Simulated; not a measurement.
# Zr15N16: results and run times by method

The system is a supercell of composition Zr15N16. A run at the r²SCAN level (31 atoms, 2×2×2 k mesh) finished in 4.1 s, on 8 threads of an Intel Xeon 6975P-C (Granite Rapids). Every run below took under a minute.

Cell: 31 atoms, edges of 7.959 Å, angles of 109.5°, 12.52 Å³ per atom. Single points with forces, computed with an electronic-structure code. Settings: no spin polarisation. Each run used 8 threads of an Intel Xeon 6975P-C (Granite Rapids).

| Method | Basis | k mesh | Gap (eV) | Largest force (eV/Å) | Wall time |
| --- | --- | --- | --- | --- | --- |
| LDA | PAW (an earlier set), 420 eV | 2×2×2 | none | 0.248 | 2.5 s |
| PBE | PAW (an earlier set), 420 eV | 4×4×4 | none | 0.187 | 15 s |
| r²SCAN | PAW (an earlier set), 500 eV | 2×2×2 | none | 0.155 | 4.1 s |

No ratio to PBE is drawn for r²SCAN, since the runs differ in settings.

The r²SCAN run was launched with `dft run input.yaml --threads 8 --pin off --max-ram 18841MiB --backend cpu --events-out ev --progress --plain --runs-dir out`.

Each time is the wall time of a single run on a host shared with other jobs, which makes it rough. The program was a development build of December 2026, and later builds may differ in speed. The 2×2×2 mesh is coarse, and a denser one would cost more. Results belong to these settings; their convergence is not shown here.
